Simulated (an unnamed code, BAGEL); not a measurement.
C2HNSe: results and run times by method

C2HNSe has 5 atoms, and is taken here with a charge of +1 and with spin multiplicity 2. A run at the PBE0/def2-TZVPD level (177 basis functions) took 26 s in the unnamed code, on 1 thread of an AMD EPYC 7R43 (Zen 3). Every run below took under a minute.

Neighbour distances: C–Se 1.76 Å, C–N 1.16 Å, C–C 1.42 Å, C–H 1.10 Å. Single point, run with the unnamed code. Settings: def2-TZVPD (177 functions); unrestricted. PBE0 took 26 s on 1 thread of an AMD EPYC 7R43 (Zen 3). Result: energy −2532.31686 hartree.

Another geometry was used too. Neighbour distances: C–Se 1.76 Å, C–N 1.15 Å, C–C 1.39 Å, C–H 1.09 Å. Single point, computed with BAGEL 1.2.2. Settings: 6-31G* (76 functions); restricted open-shell; density fitting with qzvpp-jkfit. HF took 4.2 s on 1 thread of an Arm Neoverse V1. Result: energy −2529.93168 hartree.

The PBE0/def2-TZVPD run was launched with:
    dft run input.yaml --threads 1 --pin off --max-ram 2610MiB --events-out events.jsonl --progress --plain --runs-dir runs

Each time is the wall time of a single run on a host shared with other jobs, which makes it rough. The unnamed code was a development build of December 2026, and later builds may differ in speed. Unless noted, its times include a search for a lower state from other starts. Results belong to these settings; their convergence is not shown here.
